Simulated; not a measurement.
# What PBEsol and r²SCAN cost for ScCd2

The system is a crystal of composition ScCd2. A relaxation of cell and atoms at the r²SCAN level (3 atoms, 12×12×12 k mesh) needed 2.6 min, on 1 thread of an Intel Xeon Platinum 8259CL (Cascade Lake). Every run below took under five minutes.

Starting cell: 3 atoms, space group P6/mmm, edges of 4.882, 4.882 and 3.539 Å, angles of 90°, 90° and 120°, 24.35 Å³ per atom. Relaxation of cell and atoms, computed with an electronic-structure code. Settings: plane waves to 500 eV with PAW; a 12×12×12 k mesh; no spin polarisation. r²SCAN took 2.6 min on 1 thread of an Intel Xeon Platinum 8259CL (Cascade Lake). Result: relaxed volume 21.57 Å³/atom, no gap.

Starting cell: 3 atoms, space group P6/mmm, edges of 4.871, 4.871 and 3.418 Å, angles of 90°, 90° and 120°, 23.41 Å³ per atom. Relaxation of cell and atoms, run with an electronic-structure code. Settings: plane waves to 420 eV with PAW; a 12×12×12 k mesh; no spin polarisation. PBEsol took 57 s on 1 thread of an Intel Xeon Platinum 8488C (Sapphire Rapids). Result: relaxed volume 20.84 Å³/atom, no gap.

The r²SCAN run was launched with `dft run input.yaml --threads 1 --pin off --max-ram 2560MiB --backend cpu --events-out ev --progress --plain --runs-dir out`.

Each time is the wall time of a single run on a shared host, where other jobs can slow it. The times of the program are those of a development build of December 2026. Results belong to these settings; their convergence is not shown here.
